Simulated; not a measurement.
# SnSi3H9Cl at 2 levels of theory: results, times and hardware

SnSi3H9Cl (SMILES [SiH3][Sn]([SiH3])([SiH3])[Cl]) has 14 atoms, and is taken here as neutral and with spin multiplicity 3, which need not be its ground state. A run at the PBE0/def2-SVPD level (203 basis functions) took 2.5 min, on 2 threads of an Arm Neoverse V2.

Neighbour distances: Sn–Cl 2.39 Å, Sn–Si 2.57 Å, Si–H 1.49 to 1.50 Å. Single point, computed with an electronic-structure code. Settings: def2-SVPD (203 functions); unrestricted; core potential. PBE0 took 2.5 min on 2 threads of an Arm Neoverse V2. Result: energy −1547.34063 hartree.

Another geometry was used too. Neighbour distances: Sn–Cl 2.39 Å, Sn–Si 2.60 Å, Si–H 1.46 Å. Single point, computed with an electronic-structure code. Settings: def2-SVP (143 functions); unrestricted; no search from other starts; core potential. r²SCAN-D4 took 12 s on 2 threads of an Arm Neoverse V2. Result: energy −1547.82004 hartree.

The PBE0/def2-SVPD run was launched with `dft run input.yaml --threads 2 --pin off --max-ram 6090MiB --events-out events.jsonl --progress --plain --runs-dir runs`.

Times are wall-clock times, each measured once on a shared host, where other jobs can slow it. The times of the program are those of a development build of December 2026. Unless noted, its times include a search for a lower state from other starts. Results belong to these settings; their convergence is not shown here.
